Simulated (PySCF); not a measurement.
# How long does PBE0 take for C2H5ClO?

C2H5ClO (SMILES OCCCl) has 9 atoms, and is taken here as neutral and with spin multiplicity 1. An NMR calculation at the PBE0/pcSseg-1 level (100 basis functions) needed 4.8 s in PySCF, on 1 thread of an Arm Neoverse V2. Every run below took under a minute.

Neighbour distances include: C–Cl 1.80 Å, C–O 1.39 Å, C–C 1.51 Å, O–H 0.97 Å. NMR calculations, run with PySCF 2.14.0 (with in-house routines). Settings: density fitting. Each run used 1 thread of an Arm Neoverse V2.

| Method | Basis | Mean C shielding (ppm) | Mean H shielding (ppm) | HOMO–LUMO gap (eV) | Wall time | Notes |
| --- | --- | --- | --- | --- | --- | --- |
| KT2 | pcSseg-2 (221 functions) | 119.2 | 27.81 | 6.04 | 20 s |  |
| PBE0 | pcSseg-1 (100 functions) | 124.4 | 28.12 | 8.77 | 4.8 s | also field gradients |

No cost ratio is given, since the runs differ in settings.

Times are wall-clock times, each measured once on a host shared with other jobs, which makes it rough. The results hold for the settings shown, and need not be converged.
